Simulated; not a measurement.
# Timings for Al3P4: PBE, CCSD(T) and more

Al3P4 has 7 atoms, and is taken here with a charge of −1 and with spin multiplicity 1. A run at the CCSD(T)/def2-SVPD level (168 basis functions) finished in 11 s, on 4 threads of an AMD EPYC 9R45 (Zen 5), building on an earlier run. Every run below took under a minute.

Neighbour distances: P–P 2.20 Å, Al–P 2.23 to 2.80 Å, Al–Al 2.64 to 2.68 Å. Single points, run with an electronic-structure code. Settings: no search from other starts; started from an earlier run. Hardware for each run: 4 threads of an AMD EPYC 9R45 (Zen 5).

| Method | Basis | Energy (hartree) | Correlation energy (hartree) | HOMO–LUMO gap (eV) | Wall time | Notes |
| --- | --- | --- | --- | --- | --- | --- |
| PBE-D4 | def2-TZVPD (301 functions) | −2091.95503 | – | 0.82 | 2.6 s | also forces |
| r²SCAN-D4 | def2-TZVPD (301 functions) | −2092.77826 | – | 0.93 | 4.0 s |  |
| HF | def2-TZVPD (301 functions) | −2088.86226 | – | 5.61 | 3.5 s |  |
| BHLYP-D4 | def2-TZVPD (301 functions) | −2092.92630 | – | 3.17 | 4.9 s |  |
| PBE0-D4 | def2-TZVPD (301 functions) | −2092.11123 | – | 1.99 | 5.5 s |  |
| r²SCAN0-D4 | def2-TZVPD (301 functions) | −2092.73316 | – | 2.06 | 6.0 s |  |
| MP2 | def2-TZVPD (301 functions) | −2089.68421 | −0.82193 | – | 4.4 s | 35 frozen orbitals |
| CCSD(T) | def2-SVPD (168 functions) | −2088.94231 | −0.78292 | – | 11 s | 35 frozen orbitals |

No ratio to PBE-D4/def2-TZVPD is drawn for the higher levels, since the runs differ in settings.

The CCSD(T)/def2-SVPD run was launched with `dft run in.yaml --threads 4 --pin off --events-out ev --progress --plain --max-ram 4787MiB`.

Each time is the wall time of a single run on a host shared with other jobs, which makes it rough. The program was a development build of December 2026, and later builds may differ in speed. Results belong to these settings; their convergence is not shown here.
